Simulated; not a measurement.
Timings for CH7AlGeO: wPBEh and LC-ωPBE

CH7AlGeO has 11 atoms, and is taken here with a charge of +1 and with spin multiplicity 2. A run at the LC-ωPBE/cc-pVTZ level (235 basis functions) needed 6.5 s, on 4 threads of an Arm Neoverse V2. Every run below took under ten seconds.

Neighbour distances include: Al–Ge 2.50 Å, Ge–O 1.80 Å, Ge–C 1.96 Å, Ge–H 1.55 Å. Single point, computed with an electronic-structure code. Settings: STO-3G (44 functions); unrestricted. wPBEh took 0.80 s on 4 threads of an Arm Neoverse V2. Result: energy −2407.94223 hartree.

Another geometry was used too. Neighbour distances include: Al–Ge 2.55 Å, Ge–O 1.77 Å, Ge–C 1.86 Å, Ge–H 1.62 Å. The geometry need not be a minimum. Single point with forces, computed with an electronic-structure code. Settings: cc-pVTZ (235 functions); unrestricted. LC-ωPBE took 6.5 s on 4 threads of an Arm Neoverse V2. Result: energy −2436.31098 hartree.

The LC-ωPBE/cc-pVTZ run was launched with:
    dft run in.yaml --threads 4 --pin off --events-out ev --progress --plain --max-ram 10444MiB

Each time is the wall time of a single run on a shared host, where other jobs can slow it. The program was a development build of December 2026, and later builds may differ in speed. Unless noted, its times include a search for a lower state from other starts. The results hold for the settings shown, and need not be converged.
